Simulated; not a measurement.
What r²SCAN and PBE0 cost for GeSbH3F

GeSbH3F (SMILES [F][Ge][SbH3+]) has 6 atoms, and is taken here with a charge of +1 and with spin multiplicity 3, which need not be its ground state. A run at the PBE0/def2-TZVPD level (177 basis functions) finished in 33 s, on 1 thread of an Intel Xeon at 2.5 GHz (Skylake/Cascade Lake).

Neighbour distances: Ge–Sb 2.95 Å, Ge–F 1.73 Å, Sb–H 1.69 Å. Single point, computed with an electronic-structure code. Settings: def2-TZVPD (177 functions); unrestricted; core potential. PBE0 took 33 s on 1 thread of an Intel Xeon at 2.5 GHz (Skylake/Cascade Lake). Result: energy −2418.23174 hartree.

Another geometry was used too. Neighbour distances: Ge–Sb 2.88 Å, Ge–F 1.75 Å, Sb–H 1.67 Å. Single point, computed with an electronic-structure code. Settings: def2-SVP (87 functions); unrestricted; no search from other starts; core potential. r²SCAN-D4 took 7.5 s on 1 thread of an Intel Xeon at 2.5 GHz (Skylake/Cascade Lake). Result: energy −2418.22626 hartree.

The PBE0/def2-TZVPD run was launched with:
    dft run input.yaml --threads 1 --pin off --max-ram 2610MiB --events-out events.jsonl --progress --plain --runs-dir runs

Each time is the wall time of a single run on a host shared with other jobs, which makes it rough. The program was a development build of December 2026, and later builds may differ in speed. Unless noted, its times include a search for a lower state from other starts. Results belong to these settings; their convergence is not shown here.
